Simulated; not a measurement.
CH9AlSSi2: results and run times by method

CH9AlSSi2 has 14 atoms, and is taken here as neutral and with spin multiplicity 1. A run at the CCSD(T)/def2-TZVPP level (325 basis functions) finished in 18 min, on 4 threads of an Arm Neoverse V2.

Neighbour distances include: Si–S 2.15 Å, Al–S 2.44 Å, C–S 1.87 Å, Si–C 1.86 Å. Single points, computed with an electronic-structure code. Each run used 4 threads of an Arm Neoverse V2.

Method     Basis                       Energy (hartree)  Correlation energy (hartree)  HOMO–LUMO gap (eV)  Dipole (D)  Wall time  Notes
PBE-D4     def2-TZVPP (325 functions)  −1262.51581       –                             4.55                2.19        4.6 s      also forces
r²SCAN-D4  def2-TZVPP (325 functions)  −1263.05345       –                             5.02                2.23        9.0 s      also forces
PBE0-D4    def2-TZVPP (325 functions)  −1262.64275       –                             6.51                –           6.5 s
ωB97M-V    def2-TZVPP (325 functions)  −1263.06287       –                             10.23               2.23        22 s       also forces
ωB97X-V    def2-TZVPP (325 functions)  −1262.98548       –                             10.68               –           15 s
B2PLYP     def2-TZVPP (325 functions)  −1262.65112       –                             –                   –           11 s       21 frozen orbitals
MP2        def2-QZVPP (607 functions)  −1261.26934       −0.74619                      –                   –           43 s       21 frozen orbitals
CCSD(T)    def2-TZVPP (325 functions)  −1261.28798       −0.80322                      –                   –           18 min     21 frozen orbitals

At the same numerical settings on the same kind of machine, r²SCAN-D4/def2-TZVPP took about 2.0 times as long as PBE-D4/def2-TZVPP, and ωB97M-V/def2-TZVPP about 4.8 times. No ratio to PBE-D4/def2-TZVPP is drawn for the other higher levels, since the runs differ in settings.

The CCSD(T)/def2-TZVPP run was launched with:
    dft run in.yaml --threads 4 --pin off --events-out ev --progress --plain --max-ram 10444MiB

Times are wall-clock times, each measured once on a shared host, where other jobs can slow it. The times of the program are those of a development build of December 2026. Unless noted, its times include a search for a lower state from other starts. Results belong to these settings; their convergence is not shown here.
